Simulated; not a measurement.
# Mg2I3: results and run times by method

Mg2I3 has 5 atoms, and is taken here as neutral and with spin multiplicity 2. A run at the CCSD(T)/def2-SVP level (114 basis functions) needed 98 s, on 4 threads of an Arm Neoverse V2, building on an earlier run.

Neighbour distances: Mg–I 2.69 to 3.12 Å, Mg–Mg 3.07 Å. Single points, run with an electronic-structure code. Settings: unrestricted; no search from other starts; core potential; started from an earlier run. Hardware for each run: 4 threads of an Arm Neoverse V2.

| Method | Basis | Energy (hartree) | Correlation energy (hartree) | Dipole (D) | Wall time | Notes |
| --- | --- | --- | --- | --- | --- | --- |
| PBE-D4 | def2-TZVP (214 functions) | −1293.22210 | – | 1.73 | 5.5 s | also forces |
| r²SCAN-D4 | def2-TZVP (214 functions) | −1293.80525 | – | – | 12 s |  |
| HF | def2-TZVP (214 functions) | −1289.44277 | – | – | 4.8 s |  |
| BHLYP-D4 | def2-TZVP (214 functions) | −1293.37501 | – | – | 9.0 s |  |
| PBE0-D4 | def2-TZVP (214 functions) | −1293.34218 | – | – | 12 s |  |
| PBE-QIDH | def2-TZVP (214 functions) | −1292.81092 | – | – | 14 s | 14 frozen orbitals |
| MP2 | def2-TZVP (214 functions) | −1291.30902 | −1.86625 | – | 8.5 s | 14 frozen orbitals |
| CCSD(T) | def2-SVP (114 functions) | −1289.72292 | −0.45313 | – | 98 s | 14 frozen orbitals |

No ratio to PBE-D4/def2-TZVP is drawn for the higher levels, since the runs differ in settings.

The CCSD(T)/def2-SVP run was launched with `dft run in.yaml --threads 4 --pin off --events-out ev --progress --plain --max-ram 4787MiB`.

Times are wall-clock times, each measured once on a host shared with other jobs, which makes it rough. The program was a development build of December 2026, and later builds may differ in speed. Results belong to these settings; their convergence is not shown here.
